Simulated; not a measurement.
# How long does CCSD(T) take for CHBCl2?

CHBCl2 has 5 atoms, and is taken here as neutral and with spin multiplicity 1. A run at the CCSD(T)/def2-TZVPP level (160 basis functions) took 11 s, on 2 threads of an Intel Xeon Platinum 8581C (Emerald Rapids). Every run below took under a minute.

Neighbour distances: C–Cl 1.73 Å, B–Cl 1.67 Å, B–C 1.39 Å, C–H 1.08 Å. Single points, run with an electronic-structure code. Settings: def2-TZVPP (160 functions). Hardware for each run: 2 threads of an Intel Xeon Platinum 8581C (Emerald Rapids).
- PBE-D4: 0.80 s; energy −983.51462 hartree
- r²SCAN-D4: 1.6 s; energy −983.87363 hartree
- B3LYP-D4: 1.2 s; energy −984.01568 hartree
- PBE0-D4: 1.2 s; energy −983.59237 hartree, HOMO–LUMO gap 4.32 eV
- ωB97M-V: 2.9 s; energy −983.90460 hartree
- CCSD(T) (12 frozen orbitals): 11 s; energy −982.83992 hartree, correlation energy −0.69388 hartree

At the same numerical settings on the same kind of machine, ωB97M-V took about 1.8 times as long as r²SCAN-D4, and CCSD(T) about 6.9 times.

The CCSD(T) run was launched with `dft run in.yaml --threads 2 --pin off --events-out ev --progress --plain --max-ram 4352MiB`.

Times are wall-clock times, each measured once on a host shared with other jobs, which makes it rough. The times of the program are those of a development build of December 2026. Unless noted, its times include a search for a lower state from other starts. Results belong to these settings; their convergence is not shown here.
